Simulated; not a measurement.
# The cost of calculations on C6H18InP

C6H18InP has 26 atoms, and is taken here as neutral and with spin multiplicity 1. A run at the RPA@HF/def2-SVPD level (320 basis functions) finished in 26 s, on 4 threads of an Arm Neoverse V2. Every run below took under five minutes.

Neighbour distances include: In–P 2.88 Å, In–C 2.20 Å, C–C 1.52 to 1.53 Å, P–H 1.42 Å. Single points, computed with an electronic-structure code. Settings: def2-TZVPP; core potential. Hardware for each run: one NVIDIA H100 GPU and 4 threads of an AMD EPYC 7R13 (Zen 3).

| Method | Energy (hartree) | Dipole (D) | Wall time | Notes |
| --- | --- | --- | --- | --- |
| PBE-D4 | −770.53274 | 2.67 | 6.4 s | also forces |
| r²SCAN-D4 | −770.91943 | 2.78 | 7.0 s | also forces |
| B3LYP-D4 | −771.16735 | 2.69 | 6.4 s | also forces |
| PBE0-D4 | −770.61073 | 2.78 | 8.0 s | also forces |
| ωB97M-V | −770.78808 | 2.70 | 8.9 s | also forces |
| PBE-QIDH | −770.27505 | – | 6.0 s |  |
| MP2 | −769.23860 | – | 7.3 s |  |
| CCSD(T) | −769.39333 | – | 2.1 min |  |

No ratio to PBE-D4 is drawn for the higher levels, because of different settings or a GPU on a shared host.

Another geometry was used too. Neighbour distances include: In–P 2.90 Å, In–C 2.20 Å, C–C 1.53 Å, P–H 1.42 Å. Single points, computed with an electronic-structure code. Settings: no search from other starts; core potential. Each run used 4 threads of an Arm Neoverse V2.

| Method | Basis | Energy (hartree) | Correlation energy (hartree) | HOMO–LUMO gap (eV) | Wall time | Notes |
| --- | --- | --- | --- | --- | --- | --- |
| PBE-D4 | def2-SVP (218 functions) | −770.13755 | – | 4.26 | 3.9 s | started from an earlier run |
| RPA@HF | def2-SVPD (320 functions) | −768.75003 | −1.43315 | – | 26 s | 15 frozen orbitals |

No cost ratio is given, since the runs differ in settings.

The RPA@HF/def2-SVPD run was launched with `dft run in.yaml --threads 4 --pin off --events-out ev --progress --plain --max-ram 6963MiB`.

Each time is the wall time of a single run on a host shared with other jobs, which makes it rough. Other jobs may have used the GPU too. The times of the program are those of a development build of December 2026. Unless noted, its times include a search for a lower state from other starts. The results hold for the settings shown, and need not be converged.
